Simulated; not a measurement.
The cost of calculations on ZrGa11O18

The system is a supercell of composition ZrGa11O18 with a charge of −1 per cell. A run at the HSE06 level (30 atoms, 1×1×1 shifted k mesh) finished in 30 s, on 8 threads of an AMD EPYC 7R43 (Zen 3), building on an earlier run. Every run below took under a minute.

Cell: 30 atoms, edges of 9.250, 5.877 and 6.416 Å, angles of 103.3°, 103.9° and 90°, 10.96 Å³ per atom. Single points with forces, run with an electronic-structure code. Settings: a 1×1×1 shifted k mesh; no spin polarisation. Hardware for each run: 8 threads of an AMD EPYC 7R43 (Zen 3).

Method  Basis                         Gap (eV)  Largest force (eV/Å)  Wall time  Notes
PBE     PAW (an earlier set), 550 eV  0.44      0.031                 3.1 s
r²SCAN  PAW (an earlier set), 500 eV  0.44      0.310                 4.3 s
HSE06   PAW (an earlier set), 420 eV  0.93      0.331                 30 s       started from an earlier run; also populations and analysis of states

No ratio to PBE is drawn for r²SCAN or HSE06, since the runs differ in settings. At one k point in this cell, the results of HSE06 may be off.

The HSE06 run was launched with:
    dft run input.yaml --threads 8 --pin off --max-ram 18841MiB --backend cpu --events-out ev --progress --plain --runs-dir out

Each time is the wall time of a single run on a shared host, where other jobs can slow it. The program was a development build of December 2026, and later builds may differ in speed. Gaps lie between the cell's highest filled and lowest empty level on the k mesh. The 1×1×1 mesh is coarse, and a denser one would cost more. Results belong to these settings; their convergence is not shown here.
